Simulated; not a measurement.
# B2H3Cl3: results and run times by method

B2H3Cl3 has 8 atoms, and is taken here as neutral and with spin multiplicity 3, which need not be its ground state. A run at the PBE0-D4/def2-TZVP level (191 basis functions) finished in 18 s, on 4 threads of an Arm Neoverse N1. Every run below took under a minute.

Neighbour distances: B–Cl 1.77 Å, B–B 1.80 Å, B–H 1.20 to 1.36 Å. Single points, computed with an electronic-structure code. Settings: def2-TZVP (191 functions); unrestricted; no search from other starts. Each one ran with 4 threads of an Arm Neoverse N1.
- PBE-D4 (started from an earlier run): 8.0 s; energy −1431.42764 hartree
- r²SCAN-D4 (started from an earlier run): 26 s; energy −1431.94016 hartree
- PBE0-D4: 18 s; energy −1431.53291 hartree

No ratio to PBE-D4 is drawn for r²SCAN-D4 or PBE0-D4, because of different settings or a start from an earlier run.

The PBE0-D4 run was launched with `dft run in.yaml --threads 4 --pin off --events-out ev --progress --plain --max-ram 3916MiB`.

Each time is the wall time of a single run on a host shared with other jobs, which makes it rough. The times of the program are those of a development build of December 2026. Results belong to these settings; their convergence is not shown here.
